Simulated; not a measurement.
How long does CCSD(T) take for AsHO?

AsHO has 3 atoms, and is taken here as neutral and with spin multiplicity 3, which need not be its ground state. A run at the CCSD(T)/def2-QZVPP level (176 basis functions) finished in 53 s, on 1 thread of an Arm Neoverse V1. Every run below took under a minute.

Neighbour distances: As–O 1.78 Å, O–H 0.96 Å. Single points, run with an electronic-structure code. Settings: def2-QZVPP (176 functions). Each one ran with 1 thread of an Arm Neoverse V1.

Method   Energy (hartree)  Correlation energy (hartree)  Wall time  Notes
BLYP     −2311.80130       –                             4.7 s      unrestricted
PBE      −2311.34385       –                             3.9 s      unrestricted
B97M-V   −2311.31023       –                             18 s       unrestricted
r²SCAN   −2311.70762       –                             8.0 s      unrestricted
HF       −2309.72400       –                             4.5 s      unrestricted
B3LYP    −2311.79783       –                             7.0 s      unrestricted
PBE0     −2311.40163       –                             6.5 s      unrestricted
ωB97M-V  −2311.60585       –                             19 s       unrestricted
B2PLYP   −2311.30172       –                             12 s       15 frozen orbitals; unrestricted
CCSD(T)  −2310.11301       −0.39508                      53 s       15 frozen orbitals; restricted open-shell

No ratio to PBE is drawn for the higher levels, because of different settings or searches for a lower state.

The CCSD(T) run was launched with:
    dft run in.yaml --threads 1 --pin off --events-out ev --progress --plain --max-ram 2393MiB

Times are wall-clock times, each measured once on a host shared with other jobs, which makes it rough. The program was a development build of December 2026, and later builds may differ in speed. Unless noted, its times include a search for a lower state from other starts. Results belong to these settings; their convergence is not shown here.
